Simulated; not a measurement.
# Timings for MgBH: PBE, CCSD(T) and more

MgBH has 3 atoms, and is taken here with a charge of +1 and with spin multiplicity 2. A run at the CCSD(T)/def2-QZVPP level (150 basis functions) took 10 s, on 4 threads of an Arm Neoverse V2. Every run below took under a minute.

Neighbour distances: Mg–B 2.40 Å, B–H 1.23 Å. Single points, run with an electronic-structure code. Settings: def2-QZVPP (150 functions); unrestricted.

| Method | Energy (hartree) | Correlation energy (hartree) | Wall time | Hardware | Notes |
| --- | --- | --- | --- | --- | --- |
| BLYP | −225.14850 | – | 9.0 s | 1 thread, Arm Neoverse V2 |  |
| PBE | −224.97736 | – | 6.5 s | 1 thread, Arm Neoverse V2 |  |
| B97M-V | −225.11225 | – | 23 s | 1 thread, Arm Neoverse V2 |  |
| r²SCAN | −225.09851 | – | 7.0 s | 1 thread, Arm Neoverse V2 |  |
| HF | −224.54274 | – | 5.5 s | 1 thread, Arm Neoverse V2 |  |
| B3LYP | −225.17282 | – | 4.4 s | 1 thread, Arm Neoverse V2 |  |
| PBE0 | −225.00039 | – | 5.5 s | 1 thread, Arm Neoverse V2 |  |
| ωB97M-V | −225.11357 | – | 15 s | 1 thread, Arm Neoverse V2 |  |
| B2PLYP | −225.00495 | – | 8.5 s | 1 thread, Arm Neoverse V2 | 6 frozen orbitals |
| CCSD(T) | −224.64972 | −0.10697 | 10 s | 4 threads, Arm Neoverse V2 | 6 frozen orbitals |

No ratio to PBE is drawn for the higher levels, because of different hardware or searches for a lower state. ⟨S²⟩ of the unrestricted determinant reaches 1.00, against 0.75 for a pure spin state. The T1 diagnostic reaches 0.081, so coupled cluster is less dependable here than usual.

The CCSD(T) run was launched with `dft run in.yaml --threads 4 --pin off --events-out ev --progress --plain --max-ram 9574MiB`.

Times are wall-clock times, each measured once on a host shared with other jobs, which makes it rough. The program was a development build of December 2026, and later builds may differ in speed. Unless noted, its times include a search for a lower state from other starts. Results belong to these settings; their convergence is not shown here.
